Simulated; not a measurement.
# What PBE and CCSD(T) cost for CH2B2Cl

CH2B2Cl has 6 atoms, and is taken here with a charge of −1 and with spin multiplicity 1. A run at the CCSD(T)/def2-TZVPPD level (196 basis functions) finished in 23 s, on 2 threads of an Arm Neoverse V1.

Neighbour distances include: B–Cl 1.82 Å, B–C 1.45 to 1.48 Å, B–B 1.58 Å, C–H 1.09 Å. Single points, run with an electronic-structure code. Settings: def2-TZVPPD (196 functions). Each run used 2 threads of an Arm Neoverse V1.
- PBE-D4: 2.8 s; energy −548.96678 hartree
- r²SCAN-D4: 5.5 s; energy −549.19669 hartree
- B3LYP-D4: 3.6 s; energy −549.31759 hartree
- PBE0-D4: 3.5 s; energy −549.01715 hartree, HOMO–LUMO gap 4.39 eV
- ωB97M-V: 12 s; energy −549.22146 hartree
- CCSD(T) (8 frozen orbitals): 23 s; energy −548.56663 hartree, correlation energy −0.62258 hartree

With matching settings and hardware, r²SCAN-D4 took about 2.0 times as long as PBE-D4, ωB97M-V about 4.4 times and CCSD(T) about 8.2 times.

The CCSD(T) run was launched with `dft run in.yaml --threads 2 --pin off --events-out ev --progress --plain --max-ram 4352MiB`.

Times are wall-clock times, each measured once on a host shared with other jobs, which makes it rough. The times of the program are those of a development build of December 2026. Unless noted, its times include a search for a lower state from other starts. The results hold for the settings shown, and need not be converged.
